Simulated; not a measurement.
Si2N2 at 2 levels of theory: results, times and hardware

Si2N2 (SMILES N1=[Si]2N=[Si]12) has 4 atoms, and is taken here as neutral and with spin multiplicity 3, which need not be its ground state. A run at the r²SCAN-D4/def2-SVP level (64 basis functions) took 0.99 s, on 2 threads of an Intel Xeon 6975P-C (Granite Rapids). Every run below took under ten seconds.

Neighbour distances: Si–Si 2.57 Å, Si–N 1.73 Å. Single points, computed with an electronic-structure code. Settings: unrestricted. Each run used 2 threads of an Intel Xeon 6975P-C (Granite Rapids).

Method     Basis                    Energy (hartree)  Wall time  Notes
r²SCAN-D4  def2-SVP (64 functions)  −687.99841        0.99 s     no search from other starts
HF         STO-3G (28 functions)    −678.58724        1.2 s

No ratio is drawn from the two times, since the runs differ in settings. ⟨S²⟩ of the unrestricted determinant reaches 2.25, against 2.00 for a pure spin state.

The r²SCAN-D4/def2-SVP run was launched with:
    dft run input.yaml --threads 2 --pin off --max-ram 4350MiB --events-out events.jsonl --progress --plain --runs-dir runs

Each time is the wall time of a single run on a shared host, where other jobs can slow it. The times of the program are those of a development build of December 2026. Unless noted, its times include a search for a lower state from other starts. Results belong to these settings; their convergence is not shown here.
